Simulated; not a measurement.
# B5N5: results and run times by method

B5N5 has 10 atoms, and is taken here as neutral and with spin multiplicity 1. A run at the B2PLYP/def2-TZVP level (310 basis functions) needed 19 s, on 4 threads of an Arm Neoverse V2, building on an earlier run. Every run below took under a minute.

Neighbour distances: N–N 1.23 Å, B–N 1.28 to 1.35 Å, B–B 1.59 Å. Single points, computed with an electronic-structure code. Settings: def2-TZVP (310 functions); no search from other starts; started from an earlier run. Each run used 4 threads of an Arm Neoverse V2.
- PBE-D4 (also forces): 7.5 s; energy −397.56196 hartree, dipole 7.28 D
- r²SCAN-D4: 8.5 s; energy −397.81038 hartree, HOMO–LUMO gap 0.00 eV
- PBE0-D4: 14 s; energy −397.52388 hartree, HOMO–LUMO gap 0.69 eV
- r²SCANh-D4: 13 s; energy −397.77094 hartree, HOMO–LUMO gap 0.41 eV
- B2PLYP (10 frozen orbitals): 19 s; energy −397.71231 hartree

No ratio to PBE-D4 is drawn for the higher levels, since the runs differ in settings.

The B2PLYP run was launched with `dft run in.yaml --threads 4 --pin off --events-out ev --progress --plain --max-ram 4787MiB`.

Each time is the wall time of a single run on a shared host, where other jobs can slow it. The times of the program are those of a development build of December 2026. The results hold for the settings shown, and need not be converged.
